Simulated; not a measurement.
# The cost of calculations on CH3ClSi2

CH3ClSi2 has 7 atoms, and is taken here as neutral and with spin multiplicity 1. A run at the CCSD(T)/def2-TZVPP level (199 basis functions) needed 57 s, on 2 threads of an Arm Neoverse V2. Every run below took under a minute.

Neighbour distances include: Si–Cl 2.03 Å, Si–Si 2.19 Å, Si–C 1.70 to 1.87 Å, Si–H 1.49 Å. Single points, computed with an electronic-structure code. Settings: def2-TZVPP (199 functions). Each run used 2 threads of an Arm Neoverse V2.

| Method | Energy (hartree) | Correlation energy (hartree) | HOMO–LUMO gap (eV) | Wall time | Notes |
| --- | --- | --- | --- | --- | --- |
| PBE-D4 | −1078.57300 | – | – | 2.6 s |  |
| r²SCAN-D4 | −1078.99777 | – | – | 6.5 s |  |
| B3LYP-D4 | −1079.16576 | – | – | 3.6 s |  |
| PBE0-D4 | −1078.66421 | – | 5.05 | 4.3 s |  |
| ωB97M-V | −1079.01728 | – | – | 12 s |  |
| CCSD(T) | −1077.62837 | −0.65529 | – | 57 s | 16 frozen orbitals |

With matching settings and hardware, r²SCAN-D4 took about 2.5 times as long as PBE-D4, ωB97M-V about 4.6 times and CCSD(T) about 22 times.

The CCSD(T) run was launched with `dft run in.yaml --threads 2 --pin off --events-out ev --progress --plain --max-ram 4352MiB`.

Times are wall-clock times, each measured once on a shared host, where other jobs can slow it. The program was a development build of December 2026, and later builds may differ in speed. Unless noted, its times include a search for a lower state from other starts. Results belong to these settings; their convergence is not shown here.
